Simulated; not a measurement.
The cost of calculations on In4P4

In4P4 has 8 atoms, and is taken here with a charge of −1 and with spin multiplicity 2. A run at the PBE0-D4/def2-SVP level (176 basis functions) needed 15 s, on 4 threads of an Intel Xeon Platinum 8259CL (Cascade Lake).

Neighbour distances: In–P 2.72 to 3.10 Å, P–P 2.23 to 2.28 Å. Single points, computed with an electronic-structure code. Settings: def2-SVP (176 functions); unrestricted; no search from other starts; core potential. Each run used 4 threads of an Intel Xeon Platinum 8259CL (Cascade Lake).

Method      Energy (hartree)  Wall time  Notes
PBE-D4      −2125.21615       6.5 s      started from an earlier run
PBE0-D4     −2125.29558       15 s
r²SCANh-D4  −2125.90820       21 s       started from an earlier run

No ratio to PBE-D4 is drawn for PBE0-D4 or r²SCANh-D4, because of different settings or a start from an earlier run. The highest filled level lies above zero in at least one run, where the extra charge is then held only by the finite basis.

The PBE0-D4 run was launched with:
    dft run in.yaml --threads 4 --pin off --events-out ev --progress --plain --max-ram 4787MiB

Each time is the wall time of a single run on a shared host, where other jobs can slow it. The times of the program are those of a development build of December 2026. The results hold for the settings shown, and need not be converged.
